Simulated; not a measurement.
What PBE and CCSD(T) cost for CH13ClGe4

CH13ClGe4 has 19 atoms, and is taken here as neutral and with spin multiplicity 1. A run at the CCSD(T)/def2-TZVPP level (447 basis functions) took 59 s, on one NVIDIA H100 GPU and 5 threads of an AMD EPYC 7R13 (Zen 3). Every run below took under a minute.

Neighbour distances include: Ge–Ge 2.43 Å, Ge–Cl 2.19 Å, Ge–C 1.95 Å, Ge–H 1.53 to 1.54 Å. No bond of normal length joins CH9ClGe3 and GeH4, which come within 2.81 Å. The geometry need not be a minimum. Single points, run with an electronic-structure code.

Method     Basis                       Energy (hartree)  Correlation energy (hartree)  HOMO–LUMO gap (eV)  Wall time  Hardware                                            Notes
LDA        def2-TZVPP (447 functions)  −8799.60575       –                             –                   18 s       1 × NVIDIA H100 + 5 threads, AMD EPYC 7R13 (Zen 3)
PBE-D4     def2-TZVPP (447 functions)  −8812.69639       –                             –                   16 s       1 × NVIDIA H100 + 5 threads, AMD EPYC 7R13 (Zen 3)
B97M-V     def2-TZVPP (447 functions)  −8812.55637       –                             –                   19 s       1 × NVIDIA H100 + 5 threads, AMD EPYC 7R13 (Zen 3)
r²SCAN-D4  def2-TZVPP (447 functions)  −8814.12549       –                             –                   17 s       1 × NVIDIA H100 + 5 threads, AMD EPYC 7R13 (Zen 3)
HF         STO-3G (99 functions)       −8706.72462       –                             –                   1.3 s      5 threads, AMD EPYC 7R13 (Zen 3)
B3LYP-D4   def2-TZVPP (447 functions)  −8814.46050       –                             –                   17 s       1 × NVIDIA H100 + 5 threads, AMD EPYC 7R13 (Zen 3)
PBE0-D4    def2-TZVPP (447 functions)  −8812.97275       –                             6.97                19 s       1 × NVIDIA H100 + 5 threads, AMD EPYC 7R13 (Zen 3)
ωB97M-V    def2-TZVPP (447 functions)  −8813.66267       –                             –                   18 s       1 × NVIDIA H100 + 5 threads, AMD EPYC 7R13 (Zen 3)
B2PLYP     def2-TZVPP (447 functions)  −8812.55548       –                             –                   18 s       1 × NVIDIA H100 + 5 threads, AMD EPYC 7R13 (Zen 3)  42 frozen orbitals
MP2        def2-QZVPP (873 functions)  −8809.18800       −2.52372                      –                   17 s       1 × NVIDIA H100 + 5 threads, AMD EPYC 7R13 (Zen 3)  42 frozen orbitals
RPA@PBE    def2-TZVPP (447 functions)  −8808.71504       −2.36965                      –                   20 s       1 × NVIDIA H100 + 5 threads, AMD EPYC 7R13 (Zen 3)  42 frozen orbitals
CCSD(T)    def2-TZVPP (447 functions)  −8808.04579       −1.56441                      –                   59 s       1 × NVIDIA H100 + 5 threads, AMD EPYC 7R13 (Zen 3)  42 frozen orbitals

No ratio to PBE-D4/def2-TZVPP is drawn for the higher levels, because of different settings or a GPU on a shared host. A busy host probably lengthened several of these runs.

The CCSD(T)/def2-TZVPP run was launched with:
    dft run in.yaml --threads 5 --pin off --events-out ev --progress --plain --max-ram 66560MiB --backend cuda --devices 0, --max-vram 37GiB

Each time is the wall time of a single run on a host shared with other jobs, which makes it rough. Other jobs may have used the GPU too. The times of the program are those of a development build of December 2026. Unless noted, its times include a search for a lower state from other starts. Results belong to these settings; their convergence is not shown here.
